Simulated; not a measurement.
# LaGa26As26: results and run times by method

The system is a supercell of composition LaGa26As26 with a charge of +3 per cell. A run at the HSE06 level (53 atoms, 1×1×1 shifted k mesh) took 41 s, on one NVIDIA H100 GPU and 2 threads of an AMD EPYC 7R13 (Zen 3).

Cell: 53 atoms, edges of 12.017 Å, angles of 60°, 23.15 Å³ per atom. Single points with forces, run with an electronic-structure code. Settings: no spin polarisation. Each one ran with one NVIDIA H100 GPU and 2 threads of an AMD EPYC 7R13 (Zen 3).

| Method | Basis | k mesh | Gap (eV) | Largest force (eV/Å) | Wall time |
| --- | --- | --- | --- | --- | --- |
| PBE | PAW (an earlier set), 420 eV | 2×2×2 shifted | none | 0.546 | 15 s |
| r²SCAN | PAW (an earlier set), 500 eV | 1×1×1 shifted | 0.10 | 0.231 | 5.1 s |
| HSE06 | PAW (an earlier set), 420 eV | 1×1×1 shifted | – | 0.253 | 41 s |

No ratio to PBE is drawn for r²SCAN or HSE06, since the runs differ in settings. At one k point in this cell, the results of HSE06 may be off.

Each time is the wall time of a single run on a host shared with other jobs, which makes it rough. Other jobs may have used the GPU too. The times of the program are those of a development build of December 2026. Gaps lie between the cell's highest filled and lowest empty level on the k mesh. Results belong to these settings; their convergence is not shown here.
